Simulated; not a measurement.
# C6H6F2: results and run times by method

C6H6F2 (SMILES C=CC1C(F)=CC1F) has 14 atoms, and is taken here as neutral and with spin multiplicity 1. A run at the r²SCAN-D4/def2-SVP level (142 basis functions) needed 1.9 s, on 4 threads of an Arm Neoverse V1.

Neighbour distances: C–F 1.33 to 1.37 Å, C–C 1.32 to 1.57 Å, C–H 1.07 to 1.09 Å. Single points, run with an electronic-structure code. Each run used 4 threads of an Arm Neoverse V1.

| Method | Basis | Energy (hartree) | Wall time | Notes |
| --- | --- | --- | --- | --- |
| r²SCAN-D4 | def2-SVP (142 functions) | −431.29432 | 1.9 s | no search from other starts |
| HF | STO-3G (46 functions) | −423.89330 | 0.18 s |  |

No ratio is drawn from the two times, since the runs differ in settings.

The r²SCAN-D4/def2-SVP run was launched with `dft run input.yaml --threads 4 --pin off --max-ram 7830MiB --events-out events.jsonl --progress --plain --runs-dir runs`.

Each time is the wall time of a single run on a host shared with other jobs, which makes it rough. The times of the program are those of a development build of December 2026. Unless noted, its times include a search for a lower state from other starts. Results belong to these settings; their convergence is not shown here.
